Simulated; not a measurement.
# C3H5ClFIn at 8 levels of theory: results, times and hardware

C3H5ClFIn has 11 atoms, and is taken here with a charge of +1 and with spin multiplicity 2. A run at the CCSD(T)/def2-TZVPP level (286 basis functions) needed 40 s, on one NVIDIA H100 GPU and 2 threads of an AMD EPYC 7R13 (Zen 3). Every run below took under a minute.

Neighbour distances include: In–Cl 2.32 Å, In–F 1.95 Å, In–C 2.14 Å, C–C 1.33 to 1.49 Å. Single points, computed with an electronic-structure code. Settings: unrestricted; core potential. Each one ran with one NVIDIA H100 GPU and 2 threads of an AMD EPYC 7R13 (Zen 3).

| Method | Basis | Energy (hartree) | Correlation energy (hartree) | Wall time | Notes |
| --- | --- | --- | --- | --- | --- |
| PBE-D4 | def2-TZVPP (286 functions) | −866.88027 | – | 12 s |  |
| r²SCAN-D4 | def2-TZVPP (286 functions) | −867.23910 | – | 14 s |  |
| B3LYP-D4 | def2-TZVPP (286 functions) | −867.40135 | – | 12 s |  |
| PBE0-D4 | def2-TZVPP (286 functions) | −866.91288 | – | 12 s |  |
| ωB97M-V | def2-TZVPP (286 functions) | −867.13726 | – | 9.5 s |  |
| B2PLYP | def2-TZVPP (286 functions) | −866.78789 | – | 7.5 s | 13 frozen orbitals |
| MP2 | def2-QZVPP (530 functions) | −865.94262 | −1.41611 | 21 s | 13 frozen orbitals |
| CCSD(T) | def2-TZVPP (286 functions) | −865.74188 | −1.24006 | 40 s | 13 frozen orbitals |

No ratio to PBE-D4/def2-TZVPP is drawn for the higher levels, because of different settings or searches for a lower state.

The CCSD(T)/def2-TZVPP run was launched with `dft run in.yaml --threads 2 --pin off --events-out ev --progress --plain --max-ram 32768MiB --backend cuda --devices 0, --max-vram 18GiB`.

Times are wall-clock times, each measured once on a shared host, where other jobs can slow it. Other jobs may have used the GPU too. The program was a development build of December 2026, and later builds may differ in speed. Unless noted, its times include a search for a lower state from other starts. Results belong to these settings; their convergence is not shown here.
